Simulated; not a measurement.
How long does r²SCAN take for C2H3GaLi?

C2H3GaLi has 7 atoms, and is taken here with a charge of −1 and with spin multiplicity 1. A run at the r²SCAN-D4/def2-SVPD level (114 basis functions) needed 1.9 s, on 2 threads of an Arm Neoverse V2.

Neighbour distances include: Ga–C 2.00 Å, Li–Ga 2.85 Å, C–C 1.37 Å, Li–C 2.21 Å. Single points, computed with an electronic-structure code. Each one ran with 2 threads of an Arm Neoverse V2.

Method     Basis                      Energy (hartree)  Wall time  Notes
r²SCAN-D4  def2-SVPD (114 functions)  −2009.96103       1.9 s      no search from other starts
HF         STO-3G (36 functions)      −1984.57690       0.38 s

No ratio is drawn from the two times, since the runs differ in settings.

The r²SCAN-D4/def2-SVPD run was launched with:
    dft run input.yaml --threads 2 --pin off --max-ram 4350MiB --events-out events.jsonl --progress --plain --runs-dir runs

Times are wall-clock times, each measured once on a shared host, where other jobs can slow it. The program was a development build of December 2026, and later builds may differ in speed. Unless noted, its times include a search for a lower state from other starts. The results hold for the settings shown, and need not be converged.
